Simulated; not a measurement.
# What PBEsol and revPBE0 cost for CH5NOZn

CH5NOZn (SMILES [NH2][Zn][CH2]O) has 9 atoms, and is taken here as neutral and with spin multiplicity 3, which need not be its ground state. A run at the revPBE0-D3(BJ)/pcseg-2 level (216 basis functions) took 5.5 s, on 4 threads of an Arm Neoverse V2.

Neighbour distances include: Zn–N 1.82 Å, Zn–C 1.95 Å, C–O 1.43 Å, O–H 0.96 Å. Single point, run with an electronic-structure code. Settings: def2-SVP (98 functions); restricted open-shell. PBEsol took 11 s on 4 threads of an Arm Neoverse V2. Result: energy −1947.40845 hartree.

Another geometry was used too. Neighbour distances include: Zn–N 1.88 Å, Zn–C 1.87 Å, C–O 1.46 Å, O–H 0.90 Å. The geometry need not be a minimum. Single point with forces, computed with an electronic-structure code. Settings: pcseg-2 (216 functions); unrestricted; no search from other starts. revPBE0-D3(BJ) took 5.5 s on 4 threads of an Arm Neoverse V2. Result: energy −1950.17361 hartree, dipole 1.87 D.

The revPBE0-D3(BJ)/pcseg-2 run was launched with `dft run in.yaml --threads 4 --pin off --events-out ev --progress --plain --max-ram 10444MiB`.

Times are wall-clock times, each measured once on a host shared with other jobs, which makes it rough. The program was a development build of December 2026, and later builds may differ in speed. Unless noted, its times include a search for a lower state from other starts. Results belong to these settings; their convergence is not shown here.
